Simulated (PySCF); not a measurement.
# How long does ωB97X take for C4H8NO2?

C4H8NO2 (SMILES CC(O)CC(=N)[O-]) has 15 atoms, and is taken here with a charge of −1 and with spin multiplicity 1. A run at the ωB97X-D3(BJ)/ma-def2-SVP level (166 basis functions) needed 6.3 s in PySCF, on 1 thread of an AMD EPYC 9R14 (Zen 4). Every run below took under a minute.

Neighbour distances include: C–O 1.25 to 1.40 Å, C–N 1.33 Å, C–C 1.52 to 1.54 Å, O–H 1.02 Å. Single points, run with PySCF 2.14.0 (with in-house routines). Settings: density fitting. Hardware for each run: 1 thread of an AMD EPYC 9R14 (Zen 4).
- r²SCAN-D3(BJ) (pcseg-1, 138 functions): 14 s; energy −362.22606 hartree, HOMO–LUMO gap 5.20 eV
- LC-ωPBE (6-31+G*, 142 functions; continuum solvent, toluene): 5.0 s; energy −362.33388 hartree, HOMO–LUMO gap 10.29 eV
- ωB97X-D3(BJ) (ma-def2-SVP, 166 functions): 6.3 s; energy −362.38034 hartree, HOMO–LUMO gap 8.64 eV

No ratio to r²SCAN-D3(BJ)/pcseg-1 is drawn for LC-ωPBE/6-31+G* or ωB97X-D3(BJ)/ma-def2-SVP, since the runs differ in settings.

Each time is the wall time of a single run on a host shared with other jobs, which makes it rough. The results hold for the settings shown, and need not be converged.
